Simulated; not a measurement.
How long does CAM-B3LYP take for C4H3F3?

C4H3F3 has 10 atoms, and is taken here with a charge of +1 and with spin multiplicity 2. A run at the CAM-B3LYP-D4/def2-SVPD level (173 basis functions) took 7.0 s, on 4 threads of an Arm Neoverse V1. Every run below took under ten seconds.

Neighbour distances: C–F 1.31 to 1.37 Å, C–C 1.33 to 1.56 Å, C–H 1.09 Å. Single point with forces, run with an electronic-structure code. Settings: def2-SVPD (173 functions); unrestricted; scalar-relativistic. CAM-B3LYP-D4 took 7.0 s on 4 threads of an Arm Neoverse V1. Result: energy −453.15104 hartree.

Another geometry was used too. Neighbour distances: C–F 1.32 to 1.47 Å, C–C 1.44 to 1.58 Å, C–H 0.98 to 1.17 Å. The geometry need not be a minimum. Single point with forces, computed with an electronic-structure code. Settings: def2-SVPD (173 functions); unrestricted. SVWN5 took 9.5 s on 4 threads of an Arm Neoverse V1. Result: energy −449.64361 hartree.

The CAM-B3LYP-D4 run was launched with:
    dft run in.yaml --threads 4 --pin off --events-out ev --progress --plain --max-ram 10444MiB

Times are wall-clock times, each measured once on a shared host, where other jobs can slow it. The program was a development build of December 2026, and later builds may differ in speed. Unless noted, its times include a search for a lower state from other starts. Results belong to these settings; their convergence is not shown here.
